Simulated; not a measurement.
# How long does CCSD(T) take for CH3F2Si?

CH3F2Si has 7 atoms, and is taken here with a charge of +1 and with spin multiplicity 1. A run at the CCSD(T)/def2-TZVP level (148 basis functions) took 65 s, on 1 thread of an Arm Neoverse N1. Every run below took under five minutes.

Neighbour distances: Si–F 1.56 Å, Si–C 1.80 Å, C–H 1.10 to 1.11 Å. Single points, run with an electronic-structure code. Settings: def2-TZVP (148 functions). Each one ran with 1 thread of an Intel Xeon 6975P-C (Granite Rapids).

| Method | Energy (hartree) | Correlation energy (hartree) | Wall time | Notes |
| --- | --- | --- | --- | --- |
| PBE | −528.62325 | – | 1.4 s |  |
| SVWN5 | −526.22461 | – | 0.84 s |  |
| r²SCAN | −528.88574 | – | 2.3 s |  |
| HF | −527.37774 | – | 0.70 s |  |
| B3LYP | −529.03822 | – | 2.3 s |  |
| PBE0-D4 | −528.65602 | – | 1.6 s |  |
| ωB97M-V | −528.93025 | – | 5.4 s |  |
| B2PLYP | −528.75707 | – | 3.6 s | 8 frozen orbitals |
| MP2 | −528.13718 | −0.75943 | 1.7 s | 8 frozen orbitals |
| RPA@PBE | −528.50899 | −1.18441 | 3.3 s | 8 frozen orbitals |

With matching settings and hardware, ωB97M-V took about 3.7 times as long as PBE, B2PLYP about 2.5 times and MP2 about 1.2 times. No ratio to PBE is drawn for RPA@PBE, since the runs differ in settings.

Another geometry was used too. Neighbour distances: Si–F 1.56 Å, Si–C 1.83 Å, C–H 1.10 Å. Single point, run with an electronic-structure code. Settings: def2-TZVP (148 functions). CCSD(T) (8 frozen orbitals) took 65 s on 1 thread of an Arm Neoverse N1. Result: energy −528.18017 hartree, correlation energy −0.80128 hartree.

The CCSD(T) run was launched with `dft run input.yaml --threads 1 --pin off --max-ram 2610MiB --events-out events.jsonl --progress --plain --runs-dir runs`.

Each time is the wall time of a single run on a host shared with other jobs, which makes it rough. The times of the program are those of a development build of December 2026. Unless noted, its times include a search for a lower state from other starts. Results belong to these settings; their convergence is not shown here.
